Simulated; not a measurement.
# C8H6O at 2 levels of theory: results, times and hardware

C8H6O (SMILES C#CC1=COC(=C)C=C1) has 15 atoms, and is taken here as neutral and with spin multiplicity 1. A run at the r²SCAN-D4/def2-SVP level (156 basis functions) took 2.1 s, on 4 threads of an Arm Neoverse V1. Every run below took under ten seconds.

Neighbour distances: C–O 1.34 to 1.39 Å, C–C 1.20 to 1.45 Å, C–H 1.05 to 1.08 Å. Single points, computed with an electronic-structure code. Each run used 4 threads of an Arm Neoverse V1.

| Method | Basis | Energy (hartree) | Wall time | Notes |
| --- | --- | --- | --- | --- |
| r²SCAN-D4 | def2-SVP (156 functions) | −383.06025 | 2.1 s | no search from other starts |
| HF | STO-3G (51 functions) | −376.40551 | 0.24 s |  |

No ratio is drawn from the two times, since the runs differ in settings.

The r²SCAN-D4/def2-SVP run was launched with `dft run input.yaml --threads 4 --pin off --max-ram 7830MiB --events-out events.jsonl --progress --plain --runs-dir runs`.

Times are wall-clock times, each measured once on a host shared with other jobs, which makes it rough. The times of the program are those of a development build of December 2026. Unless noted, its times include a search for a lower state from other starts. The results hold for the settings shown, and need not be converged.
